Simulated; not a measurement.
# The cost of calculations on C2H5B

C2H5B (SMILES [BH3-]C=[CH]) has 8 atoms, and is taken here with a charge of −1 and with spin multiplicity 2. A run at the r²SCAN-D4/def2-SVPD level (100 basis functions) took 7.3 s, on 2 threads of an Intel Xeon at 2.5 GHz (Skylake/Cascade Lake).

Neighbour distances: C–C 1.29 Å, B–C 1.66 Å, C–H 1.08 to 1.11 Å, B–H 1.22 to 1.23 Å. Single points, computed with an electronic-structure code. Settings: unrestricted. Hardware for each run: 2 threads of an Intel Xeon at 2.5 GHz (Skylake/Cascade Lake).

| Method | Basis | Energy (hartree) | Wall time | Notes |
| --- | --- | --- | --- | --- |
| r²SCAN-D4 | def2-SVPD (100 functions) | −103.83610 | 7.3 s | no search from other starts |
| HF | STO-3G (20 functions) | −101.85595 | 0.68 s |  |

No cost ratio is given, since the runs differ in settings. ⟨S²⟩ of the unrestricted determinant reaches 1.04, against 0.75 for a pure spin state.

The r²SCAN-D4/def2-SVPD run was launched with `dft run input.yaml --threads 2 --pin off --max-ram 4350MiB --events-out events.jsonl --progress --plain --runs-dir runs`.

Each time is the wall time of a single run on a shared host, where other jobs can slow it. The program was a development build of December 2026, and later builds may differ in speed. Unless noted, its times include a search for a lower state from other starts. Results belong to these settings; their convergence is not shown here.
